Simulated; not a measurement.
# Timings for Ti24C3H6O49: PBE, HSE06 and more

The system is a slab of composition Ti24C3H6O49. A run at the HSE06-D3(BJ) level (82 atoms, 3×2×1 k mesh) took 65 s, on one NVIDIA H100 GPU and 4 threads of an AMD EPYC 7R13 (Zen 3). Every run below took under five minutes.

Cell: 82 atoms, edges of 6.497, 8.877 and 27.775 Å, angles of 90°. Single points, run with an electronic-structure code. Settings: a 3×2×1 k mesh; no spin polarisation. Each one ran with one NVIDIA H100 GPU and 4 threads of an AMD EPYC 7R13 (Zen 3).

| Method | Basis | Gap (eV) | Largest force (eV/Å) | Wall time | Notes |
| --- | --- | --- | --- | --- | --- |
| PBE | PAW, 420 eV | 1.70 | 3.655 | 8.8 s | also forces |
| r²SCAN | PAW, 500 eV | 1.98 | 3.841 | 8.9 s | also forces |
| HSE06-D3(BJ) | PAW, 420 eV | 3.05 | – | 65 s |  |

No ratio to PBE is drawn for r²SCAN or HSE06-D3(BJ), since the runs differ in settings. The gap is 1.35 eV wider with HSE06-D3(BJ) than with PBE. The forces show that the atoms are well away from equilibrium.

Times are wall-clock times, each measured once on a shared host, where other jobs can slow it. Other jobs may have used the GPU too. The program was a development build of December 2026, and later builds may differ in speed. Gaps lie between the cell's highest filled and lowest empty level on the k mesh. Results belong to these settings; their convergence is not shown here.
